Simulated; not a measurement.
# How long does r²SCAN take for Li2PdSb?

The system is a crystal of composition Li2PdSb. A relaxation of cell and atoms at the r²SCAN level (4 atoms, 12×12×12 k mesh) took 1.9 min, on 1 thread of an Arm Neoverse V1. Every run below took under five minutes.

Starting cell: 4 atoms, space group F-43m, edges of 4.482 Å, angles of 60°, 15.91 Å³ per atom. Relaxations of cell and atoms, computed with an electronic-structure code. Settings: a 12×12×12 k mesh; no spin polarisation. Hardware for each run: 1 thread of an Arm Neoverse V1.

| Method | Basis | Relaxed volume (Å³/atom) | Gap (eV) | Wall time |
| --- | --- | --- | --- | --- |
| PBE | PAW, 420 eV | 16.28 | none | 58 s |
| r²SCAN | PAW, 500 eV | 15.95 | none | 1.9 min |

No ratio is drawn from the two times, since the runs differ in settings.

The r²SCAN run was launched with `dft run input.yaml --threads 1 --pin off --max-ram 2560MiB --backend cpu --events-out ev --progress --plain --runs-dir out`.

Each time is the wall time of a single run on a host shared with other jobs, which makes it rough. The times of the program are those of a development build of December 2026. The results hold for the settings shown, and need not be converged.
